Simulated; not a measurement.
CH4AlClFNSi at 11 levels of theory: results, times and hardware

CH4AlClFNSi (SMILES N=[C](Cl)[Al]([F])[SiH3]) has 10 atoms, and is taken here as neutral and with spin multiplicity 1. A run at the CCSD(T)/def2-TZVPP level (275 basis functions) took 4.5 min, on 4 threads of an Arm Neoverse V1. Every run below took under five minutes.

Neighbour distances include: Al–Si 2.45 Å, C–Cl 1.76 Å, Al–F 1.64 Å, Al–C 1.98 Å. Single points, run with an electronic-structure code. Each run used 4 threads of an Arm Neoverse V1.

Method     Basis                       Energy (hartree)  Correlation energy (hartree)  HOMO–LUMO gap (eV)  Dipole (D)  Wall time  Notes
LDA        def2-TZVPP (275 functions)  −1182.25369       –                             3.02                –           1.6 s
BLYP-D4    def2-TZVPP (275 functions)  −1187.38360       –                             3.13                –           2.7 s
B97M-V     def2-TZVPP (275 functions)  −1187.10301       –                             3.54                –           12 s
r²SCAN-D4  def2-TZVPP (275 functions)  −1187.22438       –                             3.49                2.90        6.5 s      also forces
BHLYP-D4   def2-TZVPP (275 functions)  −1187.31827       –                             7.24                –           4.7 s
HSE06-D4   def2-TZVPP (275 functions)  −1186.78210       –                             4.42                –           4.7 s
PBE0-D4    def2-TZVPP (275 functions)  −1186.81174       –                             5.19                –           4.4 s
B2PLYP     def2-TZVPP (275 functions)  −1186.90492       –                             –                   –           7.5 s      18 frozen orbitals
MP2        def2-QZVPP (501 functions)  −1185.71645       −1.07500                      –                   –           32 s       18 frozen orbitals
RPA@PBE    def2-TZVPP (275 functions)  −1186.14821       −1.62610                      –                   –           7.0 s      18 frozen orbitals
CCSD(T)    def2-TZVPP (275 functions)  −1185.68787       −1.08430                      –                   –           4.5 min    18 frozen orbitals

With matching settings and hardware, B2PLYP/def2-TZVPP took about 4.8 times as long as LDA/def2-TZVPP, RPA@PBE/def2-TZVPP about 4.5 times and CCSD(T)/def2-TZVPP about 170 times. No ratio to LDA/def2-TZVPP is drawn for r²SCAN-D4/def2-TZVPP or MP2/def2-QZVPP, since the runs differ in settings.

The CCSD(T)/def2-TZVPP run was launched with:
    dft run in.yaml --threads 4 --pin off --events-out ev --progress --plain --max-ram 10444MiB

Each time is the wall time of a single run on a host shared with other jobs, which makes it rough. The times of the program are those of a development build of December 2026. Unless noted, its times include a search for a lower state from other starts. Results belong to these settings; their convergence is not shown here.
